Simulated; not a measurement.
# How long does HSE06 take for SnSi30?

The system is a supercell of composition SnSi30. A run at the HSE06 level (31 atoms, 1×1×1 shifted k mesh) needed 38 s, on 8 threads of an Intel Xeon Platinum 8259CL (Cascade Lake).

Cell: 31 atoms, edges of 9.474 Å, angles of 109.5°, 21.12 Å³ per atom. Single points with forces, run with an electronic-structure code. Settings: no spin polarisation. Each run used 8 threads of an Intel Xeon Platinum 8259CL (Cascade Lake).
- LDA (plane waves to 420 eV with PAW (an earlier set); 1×1×1 shifted mesh): 2.8 s; gap 0.04 eV, largest force 0.108 eV/Å
- PBE (plane waves to 420 eV with PAW (an earlier set); 2×2×2 shifted mesh): 6.2 s; no gap, largest force 0.274 eV/Å
- r²SCAN (plane waves to 500 eV with PAW (an earlier set); 1×1×1 shifted mesh): 6.0 s; gap 0.05 eV, largest force 0.137 eV/Å
- HSE06 (plane waves to 420 eV with PAW (an earlier set); 1×1×1 shifted mesh): 38 s; largest force 0.199 eV/Å

On like hardware and at like settings, HSE06 took about 13 times as long as LDA. No ratio to LDA is drawn for r²SCAN, since the runs differ in settings. At one k point in this cell, the results of HSE06 may be off.

The HSE06 run was launched with `dft run input.yaml --threads 8 --pin off --max-ram 18841MiB --backend cpu --events-out ev --progress --plain --runs-dir out`.

Each time is the wall time of a single run on a shared host, where other jobs can slow it. The times of the program are those of a development build of December 2026. Gaps lie between the cell's highest filled and lowest empty level on the k mesh. The 1×1×1 mesh is coarse, and a denser one would cost more. The results hold for the settings shown, and need not be converged.
